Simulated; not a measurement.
# The cost of calculations on Ge19Si5O48

The system is a periodic cell of composition Ge19Si5O48. A run at the HSE06 level (72 atoms, 1×1×1 shifted k mesh) finished in 26 s, on one NVIDIA GB300 GPU and 8 threads of an Arm Neoverse V2. Every run below took under a minute.

Cell: 72 atoms, space group P1, edges of 8.761, 8.761 and 8.525 Å, angles of 90°, 9.09 Å³ per atom. Single point with forces, populations and analysis of states, run with an electronic-structure code. Settings: plane waves to 420 eV with PAW; a 1×1×1 shifted k mesh; no spin polarisation; symmetry off. HSE06 took 26 s on one NVIDIA GB300 GPU and 8 threads of an Arm Neoverse V2. Result: gap 5.32 eV, largest force 0.188 eV/Å.

Starting cell: 72 atoms, space group P1, edges of 8.767, 8.767 and 8.536 Å, angles of 90°, 9.11 Å³ per atom. Relaxation of the atoms and part of the cell, run with an electronic-structure code. Further output: populations. Settings: plane waves to 420 eV with PAW; a 1×1×1 shifted k mesh; no spin polarisation; symmetry off. PBEsol took 11 s on one NVIDIA GB300 GPU and 8 threads of an Arm Neoverse V2. Result: relaxed volume 9.09 Å³/atom, gap 3.30 eV.

The HSE06 run was launched with `dft run in.yaml --threads 8 --pin off --max-ram 118750MiB --runs-dir r --events-out ev --progress --plain --backend cuda --devices 0,`.

Times are wall-clock times, each measured once on a shared host, where other jobs can slow it. Other jobs may have used the GPU too. The times of the program are those of a development build of December 2026. Gaps are read on the k mesh, which can miss the band edges. The 1×1×1 mesh is coarse, and a denser one would cost more. The results hold for the settings shown, and need not be converged.
